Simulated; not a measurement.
# What PBE and PBE0 cost for C7H20BN

C7H20BN has 29 atoms, and is taken here with a charge of +1 and with spin multiplicity 2. A run at the PBE0-D4/def2-TZVP level (399 basis functions) finished in 5.2 min, on 4 threads of an Arm Neoverse N1.

Neighbour distances include: C–N 1.51 Å, B–N 1.72 Å, C–C 1.53 Å, B–C 1.62 to 1.63 Å. Single points, run with an electronic-structure code. Settings: def2-TZVP (399 functions); unrestricted; no search from other starts. Each run used 4 threads of an Arm Neoverse N1.
- PBE-D4 (started from an earlier run): 63 s; energy −357.73373 hartree
- LC-ωPBE (started from an earlier run): 78 s; energy −357.99718 hartree
- PBE0-D4: 5.2 min; energy −357.79255 hartree

No ratio to PBE-D4 is drawn for LC-ωPBE or PBE0-D4, because of different settings or a start from an earlier run.

The starting geometry is the same as above. Geometry optimisation, computed with an electronic-structure code. Settings: def2-SVP (226 functions); unrestricted; no search from other starts. r²SCAN-D4 took 3.1 min on 4 threads of an Arm Neoverse N1. Result: energy −357.65719 hartree.

The PBE0-D4/def2-TZVP run was launched with `dft run in.yaml --threads 4 --pin off --events-out ev --progress --plain --max-ram 6963MiB`.

Times are wall-clock times, each measured once on a shared host, where other jobs can slow it. The program was a development build of December 2026, and later builds may differ in speed. Results belong to these settings; their convergence is not shown here.
